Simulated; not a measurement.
# How long does CCSD(T) take for TiI3Cl?

TiI3Cl has 5 atoms, and is taken here as neutral and with spin multiplicity 3, which need not be its ground state. A run at the CCSD(T)/def2-SVP level (127 basis functions) took 6.1 min, on 2 threads of an Arm Neoverse V1. Every run below took under ten minutes.

Neighbour distances: I–I 3.25 Å, Ti–I 2.56 to 2.72 Å, Ti–Cl 2.18 Å. Single points, run with an electronic-structure code. Settings: unrestricted; core potential. Hardware for each run: 2 threads of an Arm Neoverse V1.
- MP2 (def2-TZVPP, 256 functions; 22 frozen orbitals): 2.9 min; energy −2200.17603 hartree, correlation energy −2.03574 hartree
- CCSD(T) (def2-SVP, 127 functions; 22 frozen orbitals): 6.1 min; energy −2198.63073 hartree, correlation energy −0.79599 hartree

No cost ratio is given, since the runs differ in settings.

The CCSD(T)/def2-SVP run was launched with `dft run input.yaml --threads 2 --pin off --max-ram 6090MiB --events-out events.jsonl --progress --plain --runs-dir runs`.

Times are wall-clock times, each measured once on a shared host, where other jobs can slow it. The program was a development build of December 2026, and later builds may differ in speed. Unless noted, its times include a search for a lower state from other starts. The results hold for the settings shown, and need not be converged.
